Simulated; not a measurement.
# How long does CCSD(T) take for C2H4NaSi?

C2H4NaSi (SMILES C=C[SiH+][Na]) has 8 atoms, and is taken here with a charge of +1 and with spin multiplicity 1. A run at the CCSD(T)/def2-TZVP level (155 basis functions) took 40 s, on 2 threads of an Intel Xeon at 2.5 GHz (Skylake/Cascade Lake). Every run below took under a minute.

Neighbour distances include: Na–Si 2.95 Å, Si–C 1.84 Å, C–C 1.36 Å, Si–H 1.51 Å. Single points, computed with an electronic-structure code. Each run used 2 threads of an Intel Xeon at 2.5 GHz (Skylake/Cascade Lake).

| Method | Basis | Energy (hartree) | Correlation energy (hartree) | HOMO–LUMO gap (eV) | Wall time | Notes |
| --- | --- | --- | --- | --- | --- | --- |
| PBE0 | def2-TZVPD (188 functions) | −529.85188 | – | 4.13 | 10 s | also forces |
| CCSD(T) | def2-TZVP (155 functions) | −529.29375 | −0.63695 | – | 40 s | 8 frozen orbitals |

No cost ratio is given, since the runs differ in settings.

Another geometry was used too. Neighbour distances include: Na–Si 2.96 Å, Si–C 1.88 Å, C–C 1.33 Å, Si–H 1.48 Å. Single point, computed with an electronic-structure code. Settings: def2-SVP (81 functions); no search from other starts. r²SCAN-D4 took 2.6 s on 2 threads of an Intel Xeon at 2.5 GHz (Skylake/Cascade Lake). Result: energy −529.82007 hartree.

The CCSD(T)/def2-TZVP run was launched with `dft run input.yaml --threads 2 --pin off --max-ram 4350MiB --events-out events.jsonl --progress --plain --runs-dir runs`.

Each time is the wall time of a single run on a shared host, where other jobs can slow it. The times of the program are those of a development build of December 2026. Unless noted, its times include a search for a lower state from other starts. The results hold for the settings shown, and need not be converged.
